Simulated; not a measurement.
# Timings for CH3O: PBE, CCSD(T) and more

CH3O has 5 atoms, and is taken here with a charge of +1 and with spin multiplicity 3, which need not be its ground state. A run at the CCSD(T)/def2-QZVPP level (202 basis functions) finished in 29 min, on 2 threads of an Arm Neoverse N1.

Neighbour distances: C–O 1.31 Å, O–H 0.99 Å, C–H 1.13 Å. Single points, run with an electronic-structure code. Settings: unrestricted. Each run used 2 threads of an Arm Neoverse N1.

| Method | Basis | Energy (hartree) | Correlation energy (hartree) | Wall time | Notes |
| --- | --- | --- | --- | --- | --- |
| LDA | def2-TZVPP | −113.77033 | – | 0.90 s |  |
| PBE-D4 | def2-TZVPP | −114.56660 | – | 1.6 s |  |
| r²SCAN-D4 | def2-TZVPP | −114.63979 | – | 3.1 s |  |
| B3LYP-D4 | def2-TZVPP | −114.69805 | – | 1.8 s |  |
| PBE0-D4 | def2-SVP (43 functions) | −114.43180 | – | 0.81 s |  |
| ωB97M-V | def2-TZVPP | −114.64010 | – | 5.0 s |  |
| B2PLYP | def2-TZVPP | −114.60193 | – | 2.3 s | 2 frozen orbitals |
| CCSD(T) | def2-TZVPP | −114.46799 | −0.38471 | 13 s | 2 frozen orbitals |
| CCSD(T) | def2-QZVPP (202 functions) | −114.49797 | −0.40939 | 29 min | 2 frozen orbitals |

No ratio to PBE-D4/def2-TZVPP is drawn for the higher levels, because of different settings or searches for a lower state.

The CCSD(T)/def2-QZVPP run was launched with `dft run input.yaml --threads 2 --pin off --max-ram 5120MiB --backend cpu --events-out ev --progress --plain --runs-dir out`.

Times are wall-clock times, each measured once on a host shared with other jobs, which makes it rough. The program was a development build of December 2026, and later builds may differ in speed. Unless noted, its times include a search for a lower state from other starts. Results belong to these settings; their convergence is not shown here.
